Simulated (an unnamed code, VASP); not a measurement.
LuScBr6: results and run times by method

The system is a crystal of composition LuScBr6. A relaxation of cell and atoms at the r²SCAN+rVV10 level (8 atoms, 4×4×4 k mesh) needed 2.2 h in VASP, with 1 MPI rank on an AMD EPYC (Zen 5).

Starting cell: 8 atoms, space group R-3m, edges of 6.066 Å, angles of 97.1°, 27.21 Å³ per atom. Relaxation of cell and atoms, computed with VASP 6.6.1. Settings: plane waves to 660 eV with PAW (Br, Lu, Sc_sv); a 4×4×4 k mesh; no spin polarisation. r²SCAN+rVV10 took 2.2 h with 1 MPI rank on an AMD EPYC (Zen 5). Result: relaxed volume 27.89 Å³/atom, gap 0.87 eV.

The time of r²SCAN+rVV10 includes a first relaxation with PBE, which took 45 min.

Starting cell: 8 atoms, space group P1, edges of 6.021, 5.976 and 6.002 Å, angles of 97.5°, 96.8° and 97.5°, 26.28 Å³ per atom. Relaxation of cell and atoms, computed with the unnamed code. Settings: plane waves to 420 eV with PAW; a 4×4×4 k mesh; no spin polarisation; PBEsol. Result: relaxed volume 28.89 Å³/atom, gap 2.66 eV.

Each step of the r²SCAN+rVV10 run was launched with:
    mpirun -np 1 vasp_std > vasp.out

Each time is the wall time of a single run on a shared host, where other jobs can slow it. The unnamed code was a development build of December 2026. Gaps are read on the k mesh, which can miss the band edges. The results hold for the settings shown, and need not be converged.
